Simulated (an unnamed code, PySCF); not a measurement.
# C7H10: results and run times by method

C7H10 (SMILES CC1=CC=CCC1) has 17 atoms, and is taken here as neutral and with spin multiplicity 1. A run at the CCSD(T)/def2-SVP level (148 basis functions) needed 87 s in the unnamed code, on 2 threads of an Intel Xeon at 2.5 GHz (Skylake/Cascade Lake).

Neighbour distances: C–C 1.35 to 1.54 Å, C–H 1.09 to 1.11 Å. Single points, computed with the unnamed code. Hardware for each run: 2 threads of an Intel Xeon at 2.5 GHz (Skylake/Cascade Lake).

| Method | Basis | Energy (hartree) | Correlation energy (hartree) | Wall time | Notes |
| --- | --- | --- | --- | --- | --- |
| MP2 | def2-TZVPP (357 functions) | −272.11941 | −1.15200 | 45 s | 7 frozen orbitals |
| CCSD(T) | def2-SVP (148 functions) | −271.73457 | −1.05847 | 87 s | 7 frozen orbitals |

No ratio is drawn from the two times, since the runs differ in settings.

Another geometry was used too. Neighbour distances: C–C 1.33 to 1.53 Å, C–H 1.08 to 1.10 Å. TDDFT calculation with polarisability, computed with PySCF 2.14.0 (with in-house routines). Settings: def2-SVPD (220 functions); density fitting; PBE0 (6 singlets and 2 triplets). Result: lowest singlet excitation 4.72 eV, HOMO–LUMO gap 5.40 eV.

Neighbour distances: C–C 1.33 to 1.53 Å, C–H 1.08 to 1.10 Å. Single point, run with the unnamed code. Settings: def2-SVP (148 functions); no search from other starts. r²SCAN-D4 took 4.8 s on 2 threads of an Intel Xeon at 2.5 GHz (Skylake/Cascade Lake). Result: energy −272.36986 hartree, HOMO–LUMO gap 3.82 eV.

The CCSD(T)/def2-SVP run was launched with `dft run input.yaml --threads 2 --pin off --max-ram 5220MiB --events-out events.jsonl --progress --plain --runs-dir runs`.

Each time is the wall time of a single run on a shared host, where other jobs can slow it. The times of the unnamed code are those of a development build of December 2026. Unless noted, its times include a search for a lower state from other starts. The results hold for the settings shown, and need not be converged.
